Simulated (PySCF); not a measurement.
# How long does PBE0 take for C4H9NSi?

C4H9NSi (SMILES C=CN=CC[SiH3]) has 15 atoms, and is taken here as neutral and with spin multiplicity 1. A TDDFT calculation at the PBE0/def2-SVPD level (196 basis functions) finished in 25 s in PySCF, on 1 thread of an Arm Neoverse V2. Every run below took under a minute.

Neighbour distances include: Si–C 1.91 Å, C–N 1.26 to 1.37 Å, C–C 1.33 to 1.48 Å, Si–H 1.46 Å. TDDFT calculations with polarisability, run with PySCF 2.14.0 (with in-house routines). Settings: density fitting. Each run used 1 thread of an Arm Neoverse V2.

| Method | Basis | Lowest singlet excitation (eV) | HOMO–LUMO gap (eV) | Wall time | Notes |
| --- | --- | --- | --- | --- | --- |
| BP86 | def2-SVP (133 functions) | 4.00 | 3.61 | 17 s | 6 singlets |
| KT2 | def2-SVPD (196 functions) | 4.04 | 3.67 | 25 s | 1 singlet; Tamm–Dancoff |
| PBE0 | def2-SVPD (196 functions) | 4.31 | 5.75 | 25 s | 6 singlets and 2 triplets |

No ratio to BP86/def2-SVP is drawn for PBE0/def2-SVPD, since the runs differ in settings.

Each time is the wall time of a single run on a shared host, where other jobs can slow it. The results hold for the settings shown, and need not be converged.
